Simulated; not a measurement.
# What PBEsol and r²SCAN cost for Ba8Zr3Sn5O24

The system is a periodic cell of composition Ba8Zr3Sn5O24. A run at the r²SCAN level (40 atoms, 1×1×1 shifted k mesh) needed 17 s, on 7 threads of an Arm Neoverse V2. Every run below took under a minute.

Starting cell: 40 atoms, edges of 8.289 Å, angles of 90°, 14.24 Å³ per atom. Relaxation of the atoms and part of the cell, computed with an electronic-structure code. Further output: populations. Settings: plane waves to 420 eV with PAW; a 1×1×1 shifted k mesh; no spin polarisation; symmetry off. PBEsol took 23 s on 7 threads of an Arm Neoverse V2. Result: relaxed volume 14.23 Å³/atom, gap 3.47 eV.

Another cell: 40 atoms, edges of 8.287 Å, angles of 90°, 14.23 Å³ per atom. Single point with forces, populations and analysis of states, computed with an electronic-structure code. Settings: plane waves to 500 eV with PAW; a 1×1×1 shifted k mesh; no spin polarisation; symmetry off. r²SCAN took 17 s on 7 threads of an Arm Neoverse V2. Result: gap 4.19 eV, largest force 0.247 eV/Å.

The r²SCAN run was launched with `dft run in.yaml --threads 7 --pin off --max-ram 13300MiB --runs-dir r --events-out ev --progress --plain`.

Each time is the wall time of a single run on a host shared with other jobs, which makes it rough. The times of the program are those of a development build of December 2026. Gaps are read on the k mesh, which can miss the band edges. The 1×1×1 mesh is coarse, and a denser one would cost more. The results hold for the settings shown, and need not be converged.
